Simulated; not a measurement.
# C3H9O3Yb at 3 levels of theory: results, times and hardware

C3H9O3Yb has 16 atoms, and is taken here with a charge of −1 and with spin multiplicity 3, which need not be its ground state. A run at the B3LYP-D4/def2-TZVP level (336 basis functions) took 2.6 min, on 4 threads of an Arm Neoverse V1, building on an earlier run. Every run below took under five minutes.

Neighbour distances: Yb–O 2.03 Å, C–O 1.38 Å, C–H 1.12 Å. Single points, run with an electronic-structure code. Settings: def2-TZVP (336 functions); unrestricted; no search from other starts; core potential. Each one ran with 4 threads of an Arm Neoverse V1.

| Method | Energy (hartree) | Wall time | Notes |
| --- | --- | --- | --- |
| PBE-D4 | −1504.89808 | 34 s | started from an earlier run |
| B3LYP-D4 | −1505.08724 | 2.6 min | started from an earlier run |
| PBE0-D4 | −1504.53648 | 3.2 min |  |

No ratio to PBE-D4 is drawn for B3LYP-D4 or PBE0-D4, because of different settings or a start from an earlier run. The highest filled level lies above zero in at least one run, where the extra charge is then held only by the finite basis.

The B3LYP-D4 run was launched with `dft run in.yaml --threads 4 --pin off --events-out ev --progress --plain --max-ram 6963MiB`.

Each time is the wall time of a single run on a host shared with other jobs, which makes it rough. The times of the program are those of a development build of December 2026. Results belong to these settings; their convergence is not shown here.
